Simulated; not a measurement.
# What HF and r²SCAN cost for CH3B2Cl

CH3B2Cl (SMILES [BH2-]=[C+]BCl) has 7 atoms, and is taken here as neutral and with spin multiplicity 1. A run at the r²SCAN-D4/def2-SVP level (75 basis functions) took 3.3 s, on 1 thread of an Intel Xeon at 2.5 GHz (Skylake/Cascade Lake). Every run below took under ten seconds.

Neighbour distances: B–Cl 1.73 Å, B–C 1.41 to 1.44 Å, B–H 1.17 to 1.18 Å. Single points, computed with an electronic-structure code. Each one ran with 1 thread of an Intel Xeon at 2.5 GHz (Skylake/Cascade Lake).

| Method | Basis | Energy (hartree) | Wall time | Notes |
| --- | --- | --- | --- | --- |
| r²SCAN-D4 | def2-SVP (75 functions) | −549.44899 | 3.3 s | no search from other starts |
| HF | STO-3G (27 functions) | −542.42082 | 0.55 s |  |

No ratio is drawn from the two times, since the runs differ in settings.

The r²SCAN-D4/def2-SVP run was launched with `dft run input.yaml --threads 1 --pin off --max-ram 2610MiB --events-out events.jsonl --progress --plain --runs-dir runs`.

Each time is the wall time of a single run on a host shared with other jobs, which makes it rough. The program was a development build of December 2026, and later builds may differ in speed. Unless noted, its times include a search for a lower state from other starts. The results hold for the settings shown, and need not be converged.
